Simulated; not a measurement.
# How long does HSE06 take for In31GaO47?

The system is a supercell of composition In31GaO47. A run at the HSE06 level (79 atoms, 1×1×1 k mesh) took 2.9 min, on 8 threads of an Intel Xeon Platinum 8175M (Skylake). Every run below took under five minutes.

Cell: 79 atoms, edges of 10.289 Å, angles of 90°, 13.79 Å³ per atom. Single points with forces, computed with an electronic-structure code. Settings: no spin polarisation. Hardware for each run: 8 threads of an Intel Xeon Platinum 8175M (Skylake).

| Method | Basis | k mesh | Gap (eV) | Largest force (eV/Å) | Wall time |
| --- | --- | --- | --- | --- | --- |
| PBE | PAW (an earlier set), 420 eV | 1×1×1 shifted | 1.28 | 0.130 | 19 s |
| r²SCAN | PAW (an earlier set), 500 eV | 1×1×1 | 2.61 | 0.206 | 20 s |
| HSE06 | PAW (an earlier set), 420 eV | 1×1×1 | 2.81 | 0.293 | 2.9 min |

No ratio to PBE is drawn for r²SCAN or HSE06, since the runs differ in settings. At one k point in this cell, the results of HSE06 may be off.

The HSE06 run was launched with `dft run input.yaml --threads 8 --pin off --max-ram 19783MiB --backend cpu --events-out ev --progress --plain --runs-dir out`.

Times are wall-clock times, each measured once on a host shared with other jobs, which makes it rough. The program was a development build of December 2026, and later builds may differ in speed. Gaps lie between the cell's highest filled and lowest empty level on the k mesh. The results hold for the settings shown, and need not be converged.
